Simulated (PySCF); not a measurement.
# C5H4ClFN2O: results and run times by method

C5H4ClFN2O (SMILES CC(=O)n1c(F)cnc1Cl) has 14 atoms, and is taken here as neutral and with spin multiplicity 1. An NMR calculation at the PBE0/pcSseg-1 level (197 basis functions) took 22 s in PySCF, on 1 thread of an Intel Xeon 6975P-C (Granite Rapids).

Neighbour distances include: C–Cl 1.68 Å, C–F 1.33 Å, C–O 1.20 Å, C–N 1.29 to 1.42 Å. NMR calculations, computed with PySCF 2.14.0 (with in-house routines). Settings: density fitting.

| Method | Basis | Mean C shielding (ppm) | Mean H shielding (ppm) | HOMO–LUMO gap (eV) | Wall time | Hardware | Notes |
| --- | --- | --- | --- | --- | --- | --- | --- |
| B97-2 | def2-SVP (164 functions) | 82.6 | 28.59 | 5.20 | 23 s | 1 thread, Arm Neoverse V2 |  |
| PBE0 | pcSseg-1 (197 functions) | 66.7 | 28.14 | 5.49 | 22 s | 1 thread, Intel Xeon 6975P-C (Granite Rapids) | also field gradients |

No ratio is drawn from the two times, since the runs differ in hardware and settings.

Times are wall-clock times, each measured once on a shared host, where other jobs can slow it. The results hold for the settings shown, and need not be converged.
